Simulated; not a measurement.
# The cost of calculations on Ga2N2F2

Ga2N2F2 has 6 atoms, and is taken here as neutral and with spin multiplicity 1. A run at the r²SCAN-D4/def2-SVP level (120 basis functions) needed 1.3 s, on 2 threads of an Intel Xeon 6975P-C (Granite Rapids). Every run below took under ten seconds.

Neighbour distances: Ga–F 2.18 to 2.22 Å, N–N 1.10 Å. No bond of normal length joins Ga2F2 and N2, which come within 2.72 Å. Single points, run with an electronic-structure code. Each one ran with 2 threads of an Intel Xeon 6975P-C (Granite Rapids).
- r²SCAN-D4 (def2-SVP, 120 functions; no search from other starts): 1.3 s; energy −4158.14056 hartree, HOMO–LUMO gap 3.23 eV
- HF (STO-3G, 56 functions): 2.5 s; energy −4105.21750 hartree

No ratio is drawn from the two times, since the runs differ in settings.

The r²SCAN-D4/def2-SVP run was launched with `dft run input.yaml --threads 2 --pin off --max-ram 4350MiB --events-out events.jsonl --progress --plain --runs-dir runs`.

Each time is the wall time of a single run on a host shared with other jobs, which makes it rough. The program was a development build of December 2026, and later builds may differ in speed. Unless noted, its times include a search for a lower state from other starts. Results belong to these settings; their convergence is not shown here.
